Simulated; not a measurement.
# TaSiH2: results and run times by method

TaSiH2 has 4 atoms, and is taken here with a charge of +1 and with spin multiplicity 3, which need not be its ground state. A run at the CCSDT(Q)/def2-SVP level (60 basis functions) took 4.2 min, on 1 thread of an Arm Neoverse V1.

Neighbour distances: Ta–Si 2.35 Å, Si–H 1.50 Å. Single points, computed with an electronic-structure code. Settings: def2-SVP (60 functions); core potential. Each run used 1 thread of an Arm Neoverse V1.

| Method | Energy (hartree) | Correlation energy (hartree) | Wall time | Notes |
| --- | --- | --- | --- | --- |
| PBE | −347.04042 | – | 55 s | unrestricted |
| r²SCAN | −347.16549 | – | 8.0 min | unrestricted; also forces |
| HF | −346.02078 | – | 14 s | unrestricted |
| B3LYP | −347.20536 | – | 41 s | unrestricted |
| ωB97M-V | −347.04043 | – | 3.2 min | unrestricted; also forces |
| ωB97X-V | −347.06620 | – | 2.1 min | unrestricted |
| PBE-QIDH | −346.73827 | – | 3.2 min | 9 frozen orbitals; unrestricted |
| MP2 | −346.15253 | −0.16356 | 0.54 s | 9 frozen orbitals; restricted open-shell; no search from other starts |
| RPA@PBE | −346.31859 | −0.34501 | 45 s | 9 frozen orbitals; unrestricted |
| MRCISD+Q(10,10) | −346.20275 | – | 76 s | frozen core; restricted open-shell |
| CCSD(T) | −346.20272 | −0.20577 | 94 s | 9 frozen orbitals; restricted open-shell; also forces |
| CCSDT(Q) | −346.20587 | −0.20892 | 4.2 min | 9 frozen orbitals; restricted open-shell |

No ratio to PBE is drawn for the higher levels, because of different settings or searches for a lower state. ⟨S²⟩ of the unrestricted determinant reaches 2.92, against 2.00 for a pure spin state. CCSDT(Q) lies 3.15 millihartree below CCSD(T). The T1 diagnostic reaches 0.046, so coupled cluster is less dependable here than usual.

The CCSDT(Q) run was launched with `dft run in.yaml --threads 1 --pin off --events-out ev --progress --plain --max-ram 2393MiB`.

Times are wall-clock times, each measured once on a host shared with other jobs, which makes it rough. The times of the program are those of a development build of December 2026. Unless noted, its times include a search for a lower state from other starts. The results hold for the settings shown, and need not be converged.
